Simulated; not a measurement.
# Timings for C6H9FS: r²SCAN, CCSD(T) and more

C6H9FS (SMILES FC1C=CSCCC1) has 17 atoms, and is taken here as neutral and with spin multiplicity 1. A run at the CCSD(T)/def2-SVP level (161 basis functions) needed 61 s, on 4 threads of an Arm Neoverse V1.

Neighbour distances: C–S 1.76 to 1.83 Å, C–F 1.40 Å, C–C 1.34 to 1.53 Å, C–H 1.09 to 1.11 Å. Single points, computed with an electronic-structure code. Each one ran with 4 threads of an Arm Neoverse V1.

| Method | Basis | Energy (hartree) | Correlation energy (hartree) | Wall time | Notes |
| --- | --- | --- | --- | --- | --- |
| MP2 | def2-TZVPP (385 functions) | −730.95084 | −1.42095 | 18 s | 12 frozen orbitals |
| CCSD(T) | def2-SVP (161 functions) | −730.26124 | −1.24995 | 61 s | 12 frozen orbitals |

No ratio is drawn from the two times, since the runs differ in settings.

Another geometry was used too. Neighbour distances: C–S 1.75 to 1.83 Å, C–F 1.39 Å, C–C 1.33 to 1.53 Å, C–H 1.08 to 1.10 Å. Single point, run with an electronic-structure code. Settings: def2-SVP (161 functions); no search from other starts. r²SCAN-D4 took 3.3 s on 4 threads of an Arm Neoverse V1. Result: energy −731.48534 hartree.

The CCSD(T)/def2-SVP run was launched with `dft run input.yaml --threads 4 --pin off --max-ram 7830MiB --events-out events.jsonl --progress --plain --runs-dir runs`.

Each time is the wall time of a single run on a host shared with other jobs, which makes it rough. The program was a development build of December 2026, and later builds may differ in speed. Unless noted, its times include a search for a lower state from other starts. The results hold for the settings shown, and need not be converged.
